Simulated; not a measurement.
# Al15AsO24 at 4 levels of theory: results, times and hardware

The system is a supercell of composition Al15AsO24. A run at the HSE06 level (40 atoms, 1×1×1 shifted k mesh) needed 23 s, on 8 threads of an Arm Neoverse V2, building on an earlier run. Every run below took under a minute.

Cell: 40 atoms, edges of 5.181, 10.361 and 10.361 Å, angles of 55.3°, 8.76 Å³ per atom. Single points with forces, computed with an electronic-structure code. Settings: a 1×1×1 shifted k mesh; no spin polarisation. Each one ran with 8 threads of an Arm Neoverse V2.
- LDA (plane waves to 420 eV with PAW (an earlier set)): 2.2 s; gap 3.86 eV, largest force 0.121 eV/Å
- PBE (plane waves to 550 eV with PAW (an earlier set)): 2.8 s; gap 3.91 eV, largest force 0.016 eV/Å
- r²SCAN (plane waves to 500 eV with PAW (an earlier set)): 3.9 s; gap 4.16 eV, largest force 0.128 eV/Å
- HSE06 (plane waves to 420 eV with PAW (an earlier set); started from an earlier run; also populations and analysis of states): 23 s; gap 5.11 eV, largest force 0.202 eV/Å

No ratio to PBE is drawn for r²SCAN or HSE06, since the runs differ in settings. From LDA to HSE06 the gap goes from 3.86 to 5.11 eV. At one k point in this cell, the results of HSE06 may be off.

The HSE06 run was launched with `dft run input.yaml --threads 8 --pin off --max-ram 19783MiB --backend cpu --events-out ev --progress --plain --runs-dir out`.

Each time is the wall time of a single run on a shared host, where other jobs can slow it. The program was a development build of December 2026, and later builds may differ in speed. Gaps lie between the cell's highest filled and lowest empty level on the k mesh. The 1×1×1 mesh is coarse, and a denser one would cost more. The results hold for the settings shown, and need not be converged.
